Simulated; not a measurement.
# How long does r²SCAN take for CHBF?

CHBF (SMILES [C]=[BH-]F) has 4 atoms, and is taken here with a charge of −1 and with spin multiplicity 1. A run at the r²SCAN-D4/def2-SVPD level (71 basis functions) took 0.84 s, on 2 threads of an Arm Neoverse V1. Every run below took under ten seconds.

Neighbour distances: B–F 1.45 Å, B–C 1.45 Å, B–H 1.23 Å. Single points, run with an electronic-structure code. Each run used 2 threads of an Arm Neoverse V1.

| Method | Basis | Energy (hartree) | Wall time | Notes |
| --- | --- | --- | --- | --- |
| r²SCAN-D4 | def2-SVPD (71 functions) | −163.10066 | 0.84 s | no search from other starts |
| HF | STO-3G (16 functions) | −160.08475 | 0.06 s |  |

No cost ratio is given, since the runs differ in settings.

The r²SCAN-D4/def2-SVPD run was launched with `dft run input.yaml --threads 2 --pin off --max-ram 4350MiB --events-out events.jsonl --progress --plain --runs-dir runs`.

Each time is the wall time of a single run on a host shared with other jobs, which makes it rough. The program was a development build of December 2026, and later builds may differ in speed. Unless noted, its times include a search for a lower state from other starts. Results belong to these settings; their convergence is not shown here.
